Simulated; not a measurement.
# Ir2N2 at 5 levels of theory: results, times and hardware

Ir2N2 has 4 atoms, and is taken here as neutral and with spin multiplicity 3, which need not be its ground state. A geometry optimisation at the B3LYP-D4/def2-TZVPP level (174 basis functions) took 43 s, on 4 threads of an Intel Xeon Platinum 8488C (Sapphire Rapids). Every run below took under five minutes.

Neighbour distances at the start: Ir–Ir 2.39 Å, Ir–N 1.92 to 2.57 Å, N–N 1.22 Å. Geometry optimisations, run with an electronic-structure code. Settings: unrestricted; core potential.
- PBE-D4 (def2-SVP, 92 functions): 37 s on 2 threads of an Intel Xeon 6975P-C (Granite Rapids); energy −318.03513 hartree, dipole 2.53 D
- r²SCAN-D4 (def2-TZVPP, 174 functions): 2.2 min on 4 threads of an Intel Xeon Platinum 8488C (Sapphire Rapids); energy −318.22344 hartree, dipole 2.54 D
- HF (def2-SVP, 92 functions): 3.2 min on 2 threads of an Intel Xeon 6975P-C (Granite Rapids); energy −315.63710 hartree, dipole 2.67 D
- B3LYP-D4 (def2-TZVPP, 174 functions): 43 s on 4 threads of an Intel Xeon Platinum 8488C (Sapphire Rapids); energy −318.24611 hartree, dipole 2.55 D
- PBE0-D4 (def2-TZVPP, 174 functions): 67 s on 4 threads of an Intel Xeon Platinum 8259CL (Cascade Lake); energy −318.02461 hartree, dipole 2.70 D

No ratio to PBE-D4/def2-SVP is drawn for r²SCAN-D4/def2-TZVPP, B3LYP-D4/def2-TZVPP or PBE0-D4/def2-TZVPP, since the runs differ in hardware and settings. ⟨S²⟩ of the unrestricted determinant reaches 3.28, against 2.00 for a pure spin state.

The B3LYP-D4/def2-TZVPP run was launched with `dft run input.yaml --threads 4 --pin off --max-ram 10240MiB --backend cpu --events-out ev --progress --plain --runs-dir out`.

Each time is the wall time of a single run on a host shared with other jobs, which makes it rough. The times of the program are those of a development build of December 2026. Unless noted, its times include a search for a lower state from other starts. Results belong to these settings; their convergence is not shown here.
